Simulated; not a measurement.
# The cost of calculations on Zr2H6O7

Zr2H6O7 has 15 atoms, and is taken here as neutral and with spin multiplicity 1. A run at the CCSD(T)/def2-TZVPP level finished in 1.7 min, on one NVIDIA H100 GPU and 2 threads of an AMD EPYC 7R13 (Zen 3).

Neighbour distances: Zr–Zr 3.23 Å, Zr–O 1.91 to 2.45 Å, O–H 0.95 to 0.97 Å. Single points, computed with an electronic-structure code. Settings: def2-TZVPP; core potential.

| Method | Energy (hartree) | Dipole (D) | Wall time | Hardware | Notes |
| --- | --- | --- | --- | --- | --- |
| LDA | −621.12844 | 0.65 | 3.5 s | 8 threads, Intel Xeon Platinum 8259CL (Cascade Lake) | also forces |
| PBE-D4 | −624.58110 | 0.71 | 4.7 s | 8 threads, Intel Xeon Platinum 8259CL (Cascade Lake) | also forces |
| B97M-V | −624.94655 | 0.88 | 15 s | 8 threads, Intel Xeon Platinum 8259CL (Cascade Lake) | also forces |
| r²SCAN-D4 | −624.89620 | 0.80 | 7.5 s | 8 threads, Intel Xeon Platinum 8259CL (Cascade Lake) | also forces |
| B3LYP-D4 | −625.14874 | 0.84 | 9.3 s | 8 threads, Intel Xeon Platinum 8259CL (Cascade Lake) | also forces |
| PBE0-D4 | −624.50793 | 0.87 | 9.3 s | 8 threads, Intel Xeon Platinum 8259CL (Cascade Lake) | also forces |
| ωB97M-V | −624.77621 | 0.95 | 20 s | 8 threads, Intel Xeon Platinum 8259CL (Cascade Lake) | also forces |
| PBE-QIDH | −624.32114 | – | 13 s | 8 threads, Intel Xeon Platinum 8259CL (Cascade Lake) |  |
| MP2 | −623.79980 | – | 9.1 s | 8 threads, Intel Xeon Platinum 8259CL (Cascade Lake) |  |
| CCSD(T) | −623.88363 | – | 1.7 min | 1 × NVIDIA H100 + 2 threads, AMD EPYC 7R13 (Zen 3) |  |

With matching settings and hardware, r²SCAN-D4 took about 1.6 times as long as PBE-D4, and PBE0-D4 about 2.0 times. No ratio to PBE-D4 is drawn for some of the others, because of different hardware or settings or possibly different loads on the hosts.

The MP2 run was launched with `dft run input.yaml --threads 8 --pin off --max-ram 18432MiB --backend cpu --events-out ev --progress --plain --runs-dir out`.

Times are wall-clock times, each measured once on a shared host, where other jobs can slow it. Other jobs may have used the GPU too. The times of the program are those of a development build of December 2026. Unless noted, its times include a search for a lower state from other starts. The results hold for the settings shown, and need not be converged.
